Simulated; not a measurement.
# Ga3As4Se: results and run times by method

The system is a crystal of composition Ga3As4Se. A run at the r²SCAN level (8 atoms, 12×12×2 k mesh) took 2.5 min, on 1 thread of an Intel Xeon at 2.5 GHz (Skylake/Cascade Lake). Every run below took under five minutes.

Cell: 8 atoms, space group P3m1, edges of 4.030, 4.030 and 14.566 Å, angles of 90°, 90° and 120°, 25.61 Å³ per atom. Single points with forces and stress, run with an electronic-structure code. Settings: no spin polarisation. Each run used 1 thread of an Intel Xeon at 2.5 GHz (Skylake/Cascade Lake).

| Method | Basis | k mesh | Gap (eV) | Pressure (GPa) | Largest force (eV/Å) | Wall time |
| --- | --- | --- | --- | --- | --- | --- |
| PBE | PAW, 420 eV | 6×6×2 | none | −0.1 | 0.120 | 29 s |
| r²SCAN | PAW, 500 eV | 12×12×2 | none | −2.3 | 0.237 | 2.5 min |

No ratio is drawn from the two times, since the runs differ in settings.

The r²SCAN run was launched with `dft run input.yaml --threads 1 --pin off --max-ram 2560MiB --backend cpu --events-out ev --progress --plain --runs-dir out`.

Times are wall-clock times, each measured once on a host shared with other jobs, which makes it rough. The program was a development build of December 2026, and later builds may differ in speed. Results belong to these settings; their convergence is not shown here.
